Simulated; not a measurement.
AlHO2 at 12 levels of theory: results, times and hardware

AlHO2 has 4 atoms, and is taken here with a charge of +1 and with spin multiplicity 2. A run at the CCSDT(Q)/cc-pVDZ level (51 basis functions) took 1.9 min, on 1 thread of an Arm Neoverse V2. Every run below took under five minutes.

Neighbour distances: Al–O 1.67 Å, O–O 1.29 Å, Al–H 1.58 Å. Single points, run with an electronic-structure code. Settings: unrestricted.

Method    Basis                       Energy (hartree)  Correlation energy (hartree)  Wall time  Hardware                                            Notes
PBE       cc-pVDZ (51 functions)      −392.75008        –                             4.8 s      1 thread, Arm Neoverse V2
B97M-V    cc-pVDZ (51 functions)      −392.92599        –                             16 s       1 thread, Arm Neoverse V2
r²SCAN    cc-pVDZ (51 functions)      −392.93228        –                             12 s       1 thread, Arm Neoverse V2
HF        cc-pVDZ (51 functions)      −391.80029        –                             1.6 s      1 thread, Arm Neoverse V2
B3LYP     cc-pVDZ (51 functions)      −393.04615        –                             4.5 s      1 thread, Arm Neoverse V2
PBE0      cc-pVDZ (51 functions)      −392.75112        –                             4.9 s      1 thread, Arm Neoverse V2
ωB97M-V   cc-pVDZ (51 functions)      −392.96592        –                             21 s       1 thread, Arm Neoverse V2
B2PLYP    cc-pVDZ (51 functions)      −392.78129        –                             8.0 s      1 thread, Arm Neoverse V2                           7 frozen orbitals
MP2       cc-pVDZ (51 functions)      −392.18038        −0.38009                      2.4 s      1 thread, Arm Neoverse V2                           7 frozen orbitals
RPA@PBE   cc-pVDZ (51 functions)      −392.39840        −0.65988                      7.5 s      1 thread, Arm Neoverse V2                           7 frozen orbitals
CCSD(T)   cc-pVDZ (51 functions)      −392.22066        −0.42037                      14 s       1 thread, Arm Neoverse V2                           7 frozen orbitals
CCSD(T)   def2-TZVPP (118 functions)  −392.39436        −0.52396                      33 s       1 × NVIDIA H100 + 2 threads, AMD EPYC 7R13 (Zen 3)  7 frozen orbitals
CCSDT(Q)  cc-pVDZ (51 functions)      −392.22541        −0.42512                      1.9 min    1 thread, Arm Neoverse V2                           7 frozen orbitals

No ratio to PBE/cc-pVDZ is drawn for the higher levels, because of different hardware or settings or searches for a lower state. ⟨S²⟩ of the unrestricted determinant reaches 0.94, against 0.75 for a pure spin state. CCSDT(Q)/cc-pVDZ lies 4.75 millihartree below CCSD(T)/cc-pVDZ. The T1 diagnostic reaches 0.059, so coupled cluster is less dependable here than usual.

The CCSDT(Q)/cc-pVDZ run was launched with:
    dft run in.yaml --threads 1 --pin off --events-out ev --progress --plain --max-ram 2393MiB

Each time is the wall time of a single run on a host shared with other jobs, which makes it rough. Other jobs may have used the GPU too. The times of the program are those of a development build of December 2026. Unless noted, its times include a search for a lower state from other starts. Results belong to these settings; their convergence is not shown here.
